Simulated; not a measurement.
# Timings for InAlSnSiH2: PBE0, CCSD(T) and more

InAlSnSiH2 has 6 atoms, and is taken here with a charge of +1 and with spin multiplicity 2. A run at the CCSD(T)/def2-SVP level (98 basis functions) finished in 22 s, on 2 threads of an Intel Xeon 6975P-C (Granite Rapids). Every run below took under a minute.

Neighbour distances include: In–Sn 3.20 Å, Sn–Si 2.52 Å, Al–Sn 2.77 Å, In–Si 3.11 Å. Single points, run with an electronic-structure code. Settings: unrestricted; core potential. Each run used 2 threads of an Intel Xeon 6975P-C (Granite Rapids).

| Method | Basis | Energy (hartree) | Correlation energy (hartree) | Wall time | Notes |
| --- | --- | --- | --- | --- | --- |
| PBE0 | def2-TZVPD (216 functions) | −937.12470 | – | 18 s | also forces |
| MP2 | def2-TZVPP (212 functions) | −935.12284 | −0.75307 | 36 s | 18 frozen orbitals |
| CCSD(T) | def2-SVP (98 functions) | −934.53990 | −0.36903 | 22 s | 18 frozen orbitals |

No ratio to PBE0/def2-TZVPD is drawn for MP2/def2-TZVPP or CCSD(T)/def2-SVP, since the runs differ in settings. ⟨S²⟩ of the unrestricted determinant reaches 1.07, against 0.75 for a pure spin state.

The CCSD(T)/def2-SVP run was launched with `dft run input.yaml --threads 2 --pin off --max-ram 4350MiB --events-out events.jsonl --progress --plain --runs-dir runs`.

Times are wall-clock times, each measured once on a shared host, where other jobs can slow it. The times of the program are those of a development build of December 2026. Unless noted, its times include a search for a lower state from other starts. The results hold for the settings shown, and need not be converged.
